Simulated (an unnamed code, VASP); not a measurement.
# The cost of calculations on Sn2GeAs4

The system is a crystal of composition Sn2GeAs4. A relaxation of cell and atoms at the r²SCAN+rVV10 level (7 atoms, 6×6×6 k mesh) took 2.4 min in the unnamed code, on 4 threads of an Arm Neoverse V2.

Starting cell: 7 atoms, space group I-4, edges of 6.905 Å, angles of 132.2°, 132.2° and 69.9°, 25.32 Å³ per atom. Relaxation of cell and atoms, computed with the unnamed code. Settings: plane waves to 500 eV with PAW; a 6×6×6 k mesh; no spin polarisation. r²SCAN+rVV10 took 2.4 min on 4 threads of an Arm Neoverse V2. Result: relaxed volume 25.93 Å³/atom, gap 0.25 eV.

The cell is the same as at the start above. Single point with forces and stress, computed with VASP 6.6.1. Settings: plane waves to 500 eV with PAW (As, Ge_d, Sn_d); a 6×6×6 k mesh; no spin polarisation; PBEsol with 1 MPI rank on an Intel Xeon. Result: no gap, pressure 0.1 GPa, largest force 0.028 eV/Å.

The r²SCAN+rVV10 run was launched with `dft run input.yaml --threads 4 --pin off --max-ram 4608MiB --backend cpu --events-out ev --progress --plain --runs-dir out`.

Times are wall-clock times, each measured once on a host shared with other jobs, which makes it rough. The unnamed code was a development build of December 2026, and later builds may differ in speed. Gaps are read on the k mesh, which can miss the band edges. Results belong to these settings; their convergence is not shown here.
